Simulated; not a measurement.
C3H7ClO2Si at 8 levels of theory: results, times and hardware

C3H7ClO2Si (SMILES C=C[Si](O)(Cl)OC) has 14 atoms, and is taken here as neutral and with spin multiplicity 1. A run at the CCSD(T)/def2-TZVPP level (337 basis functions) took 19 s, on one NVIDIA H100 GPU and 2 threads of an AMD EPYC 7R13 (Zen 3). Every run below took under a minute.

Neighbour distances include: Si–Cl 2.06 Å, Si–O 1.62 to 1.63 Å, Si–C 1.84 Å, C–O 1.41 Å. Single points, run with an electronic-structure code. Each one ran with one NVIDIA H100 GPU and 2 threads of an AMD EPYC 7R13 (Zen 3).

Method     Basis                       Energy (hartree)  Correlation energy (hartree)  HOMO–LUMO gap (eV)  Dipole (D)  Wall time  Notes
PBE-D4     def2-TZVPP (337 functions)  −1018.29450       –                             5.15                1.40        6.5 s      also forces
r²SCAN-D4  def2-TZVPP (337 functions)  −1018.74840       –                             5.67                1.45        7.0 s      also forces
B3LYP-D4   def2-TZVPP (337 functions)  −1019.00689       –                             7.07                1.47        6.0 s      also forces
PBE0-D4    def2-TZVPP (337 functions)  −1018.37585       –                             7.54                –           7.5 s
ωB97X-V    def2-TZVPP (337 functions)  −1018.74751       –                             12.18               –           6.5 s
B2PLYP     def2-TZVPP (337 functions)  −1018.49343       –                             –                   –           7.0 s      15 frozen orbitals
MP2        def2-QZVPP (635 functions)  −1017.52909       −1.37215                      –                   –           9.5 s      15 frozen orbitals
CCSD(T)    def2-TZVPP (337 functions)  −1017.50036       −1.37823                      –                   –           19 s       15 frozen orbitals

No ratio to PBE-D4/def2-TZVPP is drawn for the higher levels, because of different settings or a GPU on a shared host.

The CCSD(T)/def2-TZVPP run was launched with:
    dft run in.yaml --threads 2 --pin off --events-out ev --progress --plain --max-ram 32768MiB --backend cuda --devices 0, --max-vram 18GiB

Times are wall-clock times, each measured once on a host shared with other jobs, which makes it rough. Other jobs may have used the GPU too. The times of the program are those of a development build of December 2026. Unless noted, its times include a search for a lower state from other starts. The results hold for the settings shown, and need not be converged.
